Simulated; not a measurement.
# The cost of calculations on Si48C47Sb

The system is a supercell of composition Si48C47Sb. A run at the HSE06 level (96 atoms, 1×1×1 shifted k mesh) needed 48 s, on one NVIDIA H100 GPU and 4 threads of an AMD EPYC 7R13 (Zen 3).

Cell: 96 atoms, edges of 9.234, 10.663 and 10.076 Å, angles of 90°, 10.33 Å³ per atom. Single point with forces, populations and analysis of states, run with an electronic-structure code. Settings: plane waves to 420 eV with PAW; a 1×1×1 shifted k mesh; spin-polarised; symmetry off. HSE06 took 48 s on one NVIDIA H100 GPU and 4 threads of an AMD EPYC 7R13 (Zen 3). Result: largest force 0.220 eV/Å.

At one k point in this cell, the results of HSE06 may be off.

Starting cell: 96 atoms, edges of 9.234, 10.663 and 10.076 Å, angles of 90°, 10.33 Å³ per atom. Its atoms' positions may differ from those above. Relaxation of the atoms, run with an electronic-structure code. Further output: populations and fields on a grid. Settings: plane waves to 420 eV with PAW; a 1×1×1 shifted k mesh; spin-polarised; symmetry off. PBEsol took 12 s on one NVIDIA H100 GPU and 4 threads of an AMD EPYC 7R13 (Zen 3). Result: gap 0.16 eV, net moment 1.00 μB.

The HSE06 run was launched with `dft run in.yaml --threads 4 --pin off --max-ram 42750MiB --runs-dir r --events-out ev --progress --plain --backend cuda --devices 0, --max-vram 37GiB`.

Times are wall-clock times, each measured once on a host shared with other jobs, which makes it rough. Other jobs may have used the GPU too. The times of the program are those of a development build of December 2026. With spin, its times can include a search for a lower state. Gaps lie between the cell's highest filled and lowest empty level on the k mesh. Results belong to these settings; their convergence is not shown here.
